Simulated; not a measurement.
# Timings for LaHf15Si16O63: PBE, HSE06 and more

The system is a supercell of composition LaHf15Si16O63 with a charge of −1 per cell. A run at the HSE06 level (95 atoms, 1×1×1 k mesh) needed 15 s, on one NVIDIA H100 GPU and 4 threads of an AMD EPYC 7R13 (Zen 3), building on an earlier run.

Cell: 95 atoms, edges of 11.159 Å, angles of 106.9°, 106.9° and 114.8°, 11.19 Å³ per atom. Single points with forces, run with an electronic-structure code. Settings: a 1×1×1 k mesh; no spin polarisation. Each one ran with one NVIDIA H100 GPU and 4 threads of an AMD EPYC 7R13 (Zen 3).
- PBE (plane waves to 420 eV with PAW (an earlier set); started from an earlier run): 2.0 s; gap 3.28 eV, largest force 0.022 eV/Å
- r²SCAN (plane waves to 500 eV with PAW (an earlier set)): 2.9 s; gap 3.63 eV, largest force 0.476 eV/Å
- HSE06 (plane waves to 420 eV with PAW (an earlier set); started from an earlier run; also populations and analysis of states): 15 s; gap 4.47 eV, largest force 0.574 eV/Å

No ratio to PBE is drawn for r²SCAN or HSE06, since the runs differ in settings. From PBE to HSE06 the gap goes from 3.28 to 4.47 eV.

Each time is the wall time of a single run on a host shared with other jobs, which makes it rough. Other jobs may have used the GPU too. The program was a development build of December 2026, and later builds may differ in speed. Gaps lie between the cell's highest filled and lowest empty level on the k mesh. The 1×1×1 mesh is coarse, and a denser one would cost more. The results hold for the settings shown, and need not be converged.
